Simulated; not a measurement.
# C2H4FNaSn at 2 levels of theory: results, times and hardware

C2H4FNaSn has 9 atoms, and is taken here as neutral and with spin multiplicity 1. A run at the r²SCAN-D4/def2-SVP level (103 basis functions) needed 2.1 s, on 2 threads of an Arm Neoverse V2. Every run below took under ten seconds.

Neighbour distances include: Na–Sn 2.96 Å, Sn–F 2.27 Å, Sn–C 2.22 to 2.33 Å, Na–F 1.88 Å. Single points, run with an electronic-structure code. Each run used 2 threads of an Arm Neoverse V2.

| Method | Basis | Energy (hartree) | Wall time | Notes |
| --- | --- | --- | --- | --- |
| r²SCAN-D4 | def2-SVP (103 functions) | −554.85606 | 2.1 s | no search from other starts; core potential |
| HF | STO-3G (55 functions) | −6298.30011 | 0.40 s |  |

No ratio is drawn from the two times, since the runs differ in settings.

The r²SCAN-D4/def2-SVP run was launched with `dft run input.yaml --threads 2 --pin off --max-ram 4350MiB --events-out events.jsonl --progress --plain --runs-dir runs`.

Times are wall-clock times, each measured once on a shared host, where other jobs can slow it. The times of the program are those of a development build of December 2026. Unless noted, its times include a search for a lower state from other starts. The results hold for the settings shown, and need not be converged.
